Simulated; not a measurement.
SiH6O4 at 2 levels of theory: results, times and hardware

SiH6O4 has 11 atoms, and is taken here as neutral and with spin multiplicity 1. A geometry optimisation at the PBE0/def2-SVP level (104 basis functions) needed 59 s, on 2 threads of an Arm Neoverse V1. Every run below took under a minute.

Neighbour distances at the start: Si–O 1.65 to 1.67 Å, O–H 0.96 Å, H–H 0.72 Å. No bond of normal length joins SiH4O4 and H2, which come within 2.22 Å. Geometry optimisation, run with an electronic-structure code. Settings: def2-SVP (104 functions). PBE0 took 59 s on 2 threads of an Arm Neoverse V1. Result: energy −593.38886 hartree, dipole 0.21 D.

Neighbour distances at the start: Si–O 1.66 to 1.68 Å, O–H 0.97 to 0.98 Å, H–H 0.71 Å. No bond of normal length joins SiH4O4 and H2, which come within 2.22 Å. Geometry optimisation, computed with an electronic-structure code. Settings: 6-31G* (91 functions). PBE took 50 s on 2 threads of an Arm Neoverse V1. Result: energy −593.64300 hartree, dipole 0.14 D.

The PBE0/def2-SVP run was launched with:
    dft run input.yaml --threads 2 --pin off --max-ram 3072MiB --backend cpu --events-out ev --progress --plain --runs-dir out

Each time is the wall time of a single run on a host shared with other jobs, which makes it rough. The times of the program are those of a development build of December 2026. Unless noted, its times include a search for a lower state from other starts. Results belong to these settings; their convergence is not shown here.
